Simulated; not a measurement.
# Timings for La5: PBE, MP2 and more

La5 has 5 atoms, and is taken here with a charge of +1 and with spin multiplicity 3, which need not be its ground state. A run at the MP2/def2-TZVP level (200 basis functions) finished in 34 s, on 4 threads of an AMD EPYC 7B13 (Zen 3), building on an earlier run. Every run below took under five minutes.

Neighbour distances: La–La 3.37 to 3.67 Å. Single points, computed with an electronic-structure code. Settings: def2-TZVP (200 functions); unrestricted; no search from other starts; core potential; started from an earlier run. Each one ran with 4 threads of an AMD EPYC 7B13 (Zen 3).

| Method | Energy (hartree) | Correlation energy (hartree) | Wall time | Notes |
| --- | --- | --- | --- | --- |
| PBE-D4 | −157.71965 | – | 34 s |  |
| r²SCAN-D4 | −157.66614 | – | 77 s |  |
| LC-ωPBE | −157.56302 | – | 61 s |  |
| PBE0-D4 | −157.57839 | – | 44 s |  |
| r²SCAN0-D4 | −157.50308 | – | 94 s |  |
| MP2 | −156.44924 | −1.04424 | 34 s | no frozen orbitals |

No ratio to PBE-D4 is drawn for the higher levels, because of a start from an earlier run. ⟨S²⟩ of the unrestricted determinant reaches 6.41, against 2.00 for a pure spin state.

The MP2 run was launched with `dft run in.yaml --threads 4 --pin off --events-out ev --progress --plain --max-ram 4787MiB`.

Each time is the wall time of a single run on a host shared with other jobs, which makes it rough. The program was a development build of December 2026, and later builds may differ in speed. The results hold for the settings shown, and need not be converged.
